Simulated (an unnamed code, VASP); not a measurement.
# CaClF: results and run times by method

The system is a crystal of composition CaClF. A relaxation of cell and atoms at the r²SCAN+rVV10 level (6 atoms, 8×8×8 k mesh) needed 2.0 min in the unnamed code, on 2 threads of an Arm Neoverse V2.

Starting cell: 6 atoms, space group R-3m, edges of 9.595 Å, angles of 23.6°, 20.80 Å³ per atom. Relaxation of cell and atoms, computed with the unnamed code. Settings: plane waves to 500 eV with PAW; an 8×8×8 k mesh; no spin polarisation. r²SCAN+rVV10 took 2.0 min on 2 threads of an Arm Neoverse V2. Result: relaxed volume 20.10 Å³/atom, gap 6.19 eV.

Another cell: 6 atoms, space group R-3m, edges of 9.354 Å, angles of 25°, 21.38 Å³ per atom. Single point with forces, stress and fields on a grid, computed with VASP 6.6.1. Settings: plane waves to 520 eV with PAW (Ca_sv, Cl, F); a 3×3×3 k mesh; no spin polarisation; PBE. Result: gap 5.82 eV, pressure 0.3 GPa, largest force 0.041 eV/Å.

A busy host probably lengthened the run of PBE.

The r²SCAN+rVV10 run was launched with `dft run input.yaml --threads 2 --pin off --max-ram 2211MiB --backend cpu --events-out ev --progress --plain --runs-dir out`.

Times are wall-clock times, each measured once on a host shared with other jobs, which makes it rough. The times of the unnamed code are those of a development build of December 2026. Gaps are read on the k mesh, which can miss the band edges. Results belong to these settings; their convergence is not shown here.
